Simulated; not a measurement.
The cost of calculations on CuP48

The system is a slab of composition CuP48. A run at the HSE06 level (49 atoms, 1×1×1 k mesh) took 13 min, on 7 threads of an Arm Neoverse V2.

Starting cell: 49 atoms, edges of 13.141, 13.298 and 18.000 Å, angles of 90°. Relaxation of the atoms, run with an electronic-structure code. Further output: populations. Settings: plane waves to 420 eV with PAW; a 1×1×1 k mesh; spin-polarised. PBEsol took 7.1 min on 7 threads of an Arm Neoverse V2. Result: gap 0.07 eV, net moment 0.93 μB.

Cell: 49 atoms, edges of 13.141, 13.298 and 18.000 Å, angles of 90°. Its atoms' positions may differ from those above. Single point with forces, populations and analysis of states, computed with an electronic-structure code. Settings: plane waves to 420 eV with PAW; a 1×1×1 k mesh; spin-polarised. HSE06 took 13 min on 7 threads of an Arm Neoverse V2. Result: largest force 0.554 eV/Å.

At one k point in this cell, the results of HSE06 may be off. The forces show that the atoms are well away from equilibrium.

The HSE06 run was launched with:
    dft run in.yaml --threads 7 --pin off --max-ram 13300MiB --runs-dir r --events-out ev --progress --plain

Each time is the wall time of a single run on a host shared with other jobs, which makes it rough. The times of the program are those of a development build of December 2026. With spin, its times can include a search for a lower state. Gaps lie between the cell's highest filled and lowest empty level on the k mesh. The results hold for the settings shown, and need not be converged.
